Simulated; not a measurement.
# Si2Se2: results and run times by method

Si2Se2 has 4 atoms, and is taken here with a charge of +1 and with spin multiplicity 2. A run at the CCSD(T)/def2-TZVP level (170 basis functions) needed 4.6 min, on 4 threads of an Arm Neoverse N1, building on an earlier run. Every run below took under five minutes.

Neighbour distances: Si–Se 2.31 Å. Single points, computed with an electronic-structure code. Settings: unrestricted; no search from other starts. Hardware for each run: 4 threads of an Arm Neoverse N1.

| Method | Basis | Energy (hartree) | Correlation energy (hartree) | Wall time | Notes |
| --- | --- | --- | --- | --- | --- |
| PBE-D4 | def2-TZVP (170 functions) | −5380.89502 | – | 4.7 s | started from an earlier run |
| r²SCAN-D4 | def2-TZVP (170 functions) | −5381.81104 | – | 15 s | started from an earlier run |
| HF | 6-31G (80 functions) | −5376.45111 | – | 2.5 s |  |
| B3LYP-D4 | 6-31G (80 functions) | −5381.11980 | – | 3.0 s |  |
| HSE06-D4 | def2-TZVP (170 functions) | −5381.07828 | – | 12 s | started from an earlier run |
| PBE0-D4 | def2-TZVP (170 functions) | −5381.08367 | – | 11 s | started from an earlier run |
| RPA@PBE | def2-TZVP (170 functions) | −5378.38531 | −1.10064 | 8.5 s | 28 frozen orbitals; started from an earlier run |
| CCSD(T) | def2-TZVP (170 functions) | −5378.11206 | −0.75995 | 4.6 min | 28 frozen orbitals; started from an earlier run |

With matching settings and hardware, B3LYP-D4/6-31G took about 1.2 times as long as HF/6-31G. No ratio to HF/6-31G is drawn for the other higher levels, since the runs differ in settings.

The CCSD(T)/def2-TZVP run was launched with `dft run in.yaml --threads 4 --pin off --events-out ev --progress --plain --max-ram 4787MiB`.

Times are wall-clock times, each measured once on a host shared with other jobs, which makes it rough. The program was a development build of December 2026, and later builds may differ in speed. Results belong to these settings; their convergence is not shown here.
